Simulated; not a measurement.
# The cost of calculations on C3H9O3STa

C3H9O3STa has 17 atoms, and is taken here as neutral and with spin multiplicity 3, which need not be its ground state. A run at the PBE0-D4/def2-TZVP level (317 basis functions) finished in 4.5 min, on 4 threads of an Arm Neoverse V2.

Neighbour distances: Ta–S 2.19 Å, Ta–O 1.89 Å, C–O 1.40 Å, C–H 1.10 Å. Single points, run with an electronic-structure code. Settings: def2-TZVP (317 functions); unrestricted; no search from other starts; core potential. Each one ran with 4 threads of an Arm Neoverse V2.

| Method | Energy (hartree) | Wall time | Notes |
| --- | --- | --- | --- |
| PBE-D4 | −800.31277 | 29 s | started from an earlier run |
| r²SCAN-D4 | −800.66483 | 2.0 min | started from an earlier run |
| PBE0-D4 | −800.31111 | 4.5 min |  |

No ratio to PBE-D4 is drawn for r²SCAN-D4 or PBE0-D4, because of different settings or a start from an earlier run.

The PBE0-D4 run was launched with `dft run in.yaml --threads 4 --pin off --events-out ev --progress --plain --max-ram 4787MiB`.

Times are wall-clock times, each measured once on a shared host, where other jobs can slow it. The times of the program are those of a development build of December 2026. Results belong to these settings; their convergence is not shown here.
